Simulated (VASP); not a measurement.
How long does r²SCAN0 take for Po?

The system is a crystal of composition Po. A run at the r²SCAN0 level (1 atom, 6×6×6 k mesh) needed 19 min in VASP, with 1 MPI rank on an AMD EPYC 7R13 (Zen 3).

Cell: 1 atom, space group Pm-3m, edges of 3.345 Å, angles of 90°, 37.43 Å³ per atom. Single points, computed with VASP 6.6.1. Settings: no spin polarisation. Each one ran with 1 MPI rank on an AMD EPYC 7R13 (Zen 3).

Method   Basis               k mesh    Gap (eV)  Pressure (GPa)  Wall time
PBE      PAW (Po_d), 500 eV  12×12×12  none      0.1             15 s
PBEsol   PAW (Po_d), 500 eV  12×12×12  none      −2.1            14 s
r²SCAN   PAW (Po_d), 550 eV  12×12×12  none      −0.5            2.0 min
r²SCAN0  PAW (Po_d), 440 eV  6×6×6     none      −1.8            19 min

No ratio to PBE is drawn for r²SCAN or r²SCAN0, since the runs differ in settings. The times of r²SCAN and r²SCAN0 include a first step with PBE, which took 20 s and 5.3 s. A busy host probably lengthened the run of r²SCAN0.

Each step of the r²SCAN0 run was launched with:
    mpirun -np 1 vasp_std > vasp.out

Each time is the wall time of a single run on a host shared with other jobs, which makes it rough. The results hold for the settings shown, and need not be converged.
